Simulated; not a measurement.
# GaAlSi2H3 at 2 levels of theory: results, times and hardware

GaAlSi2H3 has 7 atoms, and is taken here with a charge of +1 and with spin multiplicity 1. A run at the r²SCAN-D4/def2-SVP level (101 basis functions) took 1.7 s, on 1 thread of an AMD EPYC 9R45 (Zen 5). Every run below took under ten seconds.

Neighbour distances: Si–Si 2.37 Å, Al–Si 2.39 to 2.80 Å, Si–H 1.48 to 1.53 Å, Al–H 1.63 Å. No bond of normal length joins AlSi2H3 and Ga, which come within 2.94 Å. Single points, run with an electronic-structure code. Each run used 1 thread of an AMD EPYC 9R45 (Zen 5).
- r²SCAN-D4 (def2-SVP, 101 functions; no search from other starts): 1.7 s; energy −2747.16775 hartree, HOMO–LUMO gap 2.28 eV
- HF (STO-3G, 48 functions): 1.2 s; energy −2712.48875 hartree

No cost ratio is given, since the runs differ in settings.

The r²SCAN-D4/def2-SVP run was launched with `dft run input.yaml --threads 1 --pin off --max-ram 2610MiB --events-out events.jsonl --progress --plain --runs-dir runs`.

Each time is the wall time of a single run on a shared host, where other jobs can slow it. The program was a development build of December 2026, and later builds may differ in speed. Unless noted, its times include a search for a lower state from other starts. The results hold for the settings shown, and need not be converged.
